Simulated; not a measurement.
# What PBE and PBE0 cost for B3F3

B3F3 has 6 atoms, and is taken here with a charge of −1 and with spin multiplicity 2. A run at the PBE0-D4/def2-TZVPD level (231 basis functions) took 4.7 s, on 4 threads of an Intel Xeon Platinum 8259CL (Cascade Lake). Every run below took under ten seconds.

Neighbour distances: B–F 1.28 to 1.35 Å, B–B 1.56 Å. Single points, run with an electronic-structure code. Settings: unrestricted.
- PBE-D4 (def2-TZVPD, 231 functions; no search from other starts; started from an earlier run): 3.1 s on 4 threads of an Intel Xeon Platinum 8259CL (Cascade Lake); energy −373.93406 hartree
- r²SCAN-D4 (def2-TZVPD, 231 functions; no search from other starts; started from an earlier run): 5.5 s on 4 threads of an Intel Xeon Platinum 8259CL (Cascade Lake); energy −374.15732 hartree
- B3LYP (aug-cc-pVDZ, 138 functions): 3.5 s on 4 threads of an Arm Neoverse V1; energy −374.20242 hartree
- PBE0-D4 (def2-TZVPD, 231 functions; no search from other starts): 4.7 s on 4 threads of an Intel Xeon Platinum 8259CL (Cascade Lake); energy −373.93795 hartree

No ratio to PBE-D4/def2-TZVPD is drawn for r²SCAN-D4/def2-TZVPD, B3LYP/aug-cc-pVDZ or PBE0-D4/def2-TZVPD, because of different hardware or settings or a start from an earlier run. The highest filled level lies above zero in at least one run, where the extra charge is then held only by the finite basis.

The PBE0-D4/def2-TZVPD run was launched with `dft run in.yaml --threads 4 --pin off --events-out ev --progress --plain --max-ram 8704MiB`.

Times are wall-clock times, each measured once on a shared host, where other jobs can slow it. The times of the program are those of a development build of December 2026. Unless noted, its times include a search for a lower state from other starts. The results hold for the settings shown, and need not be converged.
